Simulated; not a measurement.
Timings for CuTl2: PBEsol and r²SCAN

The system is a crystal of composition CuTl2. A relaxation of cell and atoms at the r²SCAN level (6 atoms, 8×8×8 k mesh) took 11 min, on 1 thread of an Arm Neoverse V1.

Starting cell: 6 atoms, space group I4/mcm, edges of 5.891 Å, angles of 103.2°, 103.2° and 122.9°, 25.14 Å³ per atom. Relaxation of cell and atoms, run with an electronic-structure code. Further output: fields on a grid. Settings: plane waves to 500 eV with PAW; an 8×8×8 k mesh; no spin polarisation. r²SCAN took 11 min on 1 thread of an Arm Neoverse V1. Result: relaxed volume 22.14 Å³/atom, no gap.

Starting cell: 6 atoms, space group I4/mcm, edges of 5.290 Å, angles of 104.2°, 104.2° and 120.7°, 18.44 Å³ per atom. Relaxation of cell and atoms, computed with an electronic-structure code. Settings: plane waves to 420 eV with PAW; a 6×6×6 k mesh; no spin polarisation. PBEsol took 31 s on 2 threads of an Intel Xeon Platinum 8488C (Sapphire Rapids). Result: relaxed volume 21.12 Å³/atom, no gap.

The r²SCAN run was launched with:
    dft run input.yaml --threads 1 --pin off --max-ram 2560MiB --backend cpu --events-out ev --progress --plain --runs-dir out

Each time is the wall time of a single run on a host shared with other jobs, which makes it rough. The times of the program are those of a development build of December 2026. The results hold for the settings shown, and need not be converged.
